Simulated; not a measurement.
# Timings for GeSi10O24: PBE, HSE06 and more

The system is a supercell of composition GeSi10O24 with a charge of −4 per cell. A run at the HSE06 level (35 atoms, 1×1×1 shifted k mesh) needed 25 s, on 8 threads of an Arm Neoverse V1.

Cell: 35 atoms, edges of 7.454, 7.454 and 10.042 Å, angles of 70.3°, 70.3° and 71.4°, 13.75 Å³ per atom. Single points with forces, run with an electronic-structure code. Settings: no spin polarisation. Hardware for each run: 8 threads of an Arm Neoverse V1.
- LDA (plane waves to 420 eV with PAW (an earlier set); 1×1×1 shifted mesh): 2.6 s; gap 3.72 eV, largest force 0.789 eV/Å
- PBE (plane waves to 420 eV with PAW (an earlier set); 2×2×2 shifted mesh): 7.0 s; gap 3.85 eV, largest force 0.016 eV/Å
- r²SCAN (plane waves to 500 eV with PAW (an earlier set); 1×1×1 shifted mesh): 5.1 s; gap 4.44 eV, largest force 0.723 eV/Å
- HSE06 (plane waves to 420 eV with PAW (an earlier set); 1×1×1 shifted mesh): 25 s; gap 5.57 eV, largest force 0.946 eV/Å

At the same numerical settings on the same kind of machine, HSE06 took about 9.5 times as long as LDA. No ratio to LDA is drawn for r²SCAN, since the runs differ in settings. From LDA to HSE06 the gap goes from 3.72 to 5.57 eV.

The HSE06 run was launched with `dft run input.yaml --threads 8 --pin off --max-ram 18841MiB --backend cpu --events-out ev --progress --plain --runs-dir out`.

Times are wall-clock times, each measured once on a host shared with other jobs, which makes it rough. The times of the program are those of a development build of December 2026. Gaps lie between the cell's highest filled and lowest empty level on the k mesh. The 1×1×1 mesh is coarse, and a denser one would cost more. Results belong to these settings; their convergence is not shown here.
